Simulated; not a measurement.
# CH5ClGeOSi at 3 levels of theory: results, times and hardware

CH5ClGeOSi (SMILES O=[CH][GeH2][SiH2]Cl) has 10 atoms, and is taken here as neutral and with spin multiplicity 1. A run at the CCSD(T)/def2-SVP level (121 basis functions) finished in 39 s, on 2 threads of an AMD EPYC (Zen 3).

Neighbour distances include: Ge–Si 2.39 Å, Ge–C 2.03 Å, Si–Cl 2.09 Å, C–O 1.21 Å. Single points, computed with an electronic-structure code. Hardware for each run: 2 threads of an AMD EPYC (Zen 3).

| Method | Basis | Energy (hartree) | Correlation energy (hartree) | Wall time | Notes |
| --- | --- | --- | --- | --- | --- |
| MP2 | def2-TZVPP (264 functions) | −2940.48975 | −0.95364 | 26 s | 21 frozen orbitals |
| CCSD(T) | def2-SVP (121 functions) | −2939.71084 | −0.83925 | 39 s | 21 frozen orbitals |

No ratio is drawn from the two times, since the runs differ in settings.

Another geometry was used too. Neighbour distances include: Ge–Si 2.36 Å, Ge–C 1.99 Å, Si–Cl 2.01 Å, C–O 1.20 Å. Single point, computed with an electronic-structure code. Settings: def2-SVP (121 functions); no search from other starts. r²SCAN-D4 took 4.5 s on 2 threads of an AMD EPYC (Zen 3). Result: energy −2942.34214 hartree, HOMO–LUMO gap 3.36 eV.

The CCSD(T)/def2-SVP run was launched with `dft run input.yaml --threads 2 --pin off --max-ram 5220MiB --events-out events.jsonl --progress --plain --runs-dir runs`.

Each time is the wall time of a single run on a shared host, where other jobs can slow it. The program was a development build of December 2026, and later builds may differ in speed. Unless noted, its times include a search for a lower state from other starts. Results belong to these settings; their convergence is not shown here.
